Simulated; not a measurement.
What r²SCAN and CCSD(T) cost for C2H8AlBS

C2H8AlBS has 13 atoms, and is taken here as neutral and with spin multiplicity 1. A run at the CCSD(T)/def2-SVP level (118 basis functions) needed 4.2 s, on 2 threads of an Intel Xeon 6975P-C (Granite Rapids). Every run below took under ten seconds.

Neighbour distances include: Al–S 2.54 Å, C–S 1.88 Å, Al–C 1.97 to 2.01 Å, B–C 1.52 Å. Single points, run with an electronic-structure code. Each one ran with 2 threads of an Intel Xeon 6975P-C (Granite Rapids).

Method   Basis                       Energy (hartree)  Correlation energy (hartree)  Wall time  Notes
MP2      def2-TZVPP (289 functions)  −745.29078        −0.72131                      5.1 s      13 frozen orbitals
CCSD(T)  def2-SVP (118 functions)    −744.89709        −0.66520                      4.2 s      13 frozen orbitals

No ratio is drawn from the two times, since the runs differ in settings.

Another geometry was used too. Neighbour distances include: Al–S 2.46 Å, C–S 1.88 Å, Al–C 2.00 to 2.01 Å, B–C 1.53 Å. Single point, computed with an electronic-structure code. Settings: def2-SVP (118 functions); no search from other starts. r²SCAN-D4 took 1.2 s on 2 threads of an Intel Xeon 6975P-C (Granite Rapids). Result: energy −746.07829 hartree, HOMO–LUMO gap 4.91 eV.

The CCSD(T)/def2-SVP run was launched with:
    dft run input.yaml --threads 2 --pin off --max-ram 5220MiB --events-out events.jsonl --progress --plain --runs-dir runs

Times are wall-clock times, each measured once on a host shared with other jobs, which makes it rough. The times of the program are those of a development build of December 2026. Unless noted, its times include a search for a lower state from other starts. The results hold for the settings shown, and need not be converged.
